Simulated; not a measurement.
# Mo2Si5: results and run times by method

Mo2Si5 has 7 atoms, and is taken here with a charge of +1 and with spin multiplicity 2. A run at the RPA@PBE/def2-TZVP level (265 basis functions) finished in 41 s, on 4 threads of an Arm Neoverse N1, building on an earlier run.

Neighbour distances: Mo–Mo 2.25 Å, Mo–Si 2.37 to 2.95 Å, Si–Si 2.31 to 2.64 Å. Single points, computed with an electronic-structure code. Settings: unrestricted; no search from other starts. Each run used 4 threads of an Arm Neoverse N1.

| Method | Basis | Energy (hartree) | Correlation energy (hartree) | Wall time | Notes |
| --- | --- | --- | --- | --- | --- |
| PBE-D4 | def2-TZVP (265 functions) | −1583.08418 | – | 27 s | core potential; started from an earlier run; also forces |
| r²SCAN-D4 | def2-TZVP (265 functions) | −1583.63832 | – | 77 s | core potential; started from an earlier run |
| HF | STO-3G (99 functions) | −9299.66182 | – | 15 s |  |
| HSE06-D4 | def2-TZVP (265 functions) | −1583.03649 | – | 70 s | core potential; started from an earlier run |
| PBE0-D4 | def2-TZVP (265 functions) | −1583.06625 | – | 77 s | core potential; started from an earlier run |
| MP2 | def2-TZVP (265 functions) | −1580.73616 | −1.34913 | 41 s | 25 frozen orbitals; core potential; started from an earlier run |
| RPA@PBE | def2-TZVP (265 functions) | −1581.38870 | −2.21130 | 41 s | 25 frozen orbitals; core potential; started from an earlier run |

No ratio to PBE-D4/def2-TZVP is drawn for the higher levels, since the runs differ in settings. ⟨S²⟩ of the unrestricted determinant reaches 4.74, against 0.75 for a pure spin state.

The RPA@PBE/def2-TZVP run was launched with `dft run in.yaml --threads 4 --pin off --events-out ev --progress --plain --max-ram 8704MiB`.

Each time is the wall time of a single run on a shared host, where other jobs can slow it. The times of the program are those of a development build of December 2026. The results hold for the settings shown, and need not be converged.
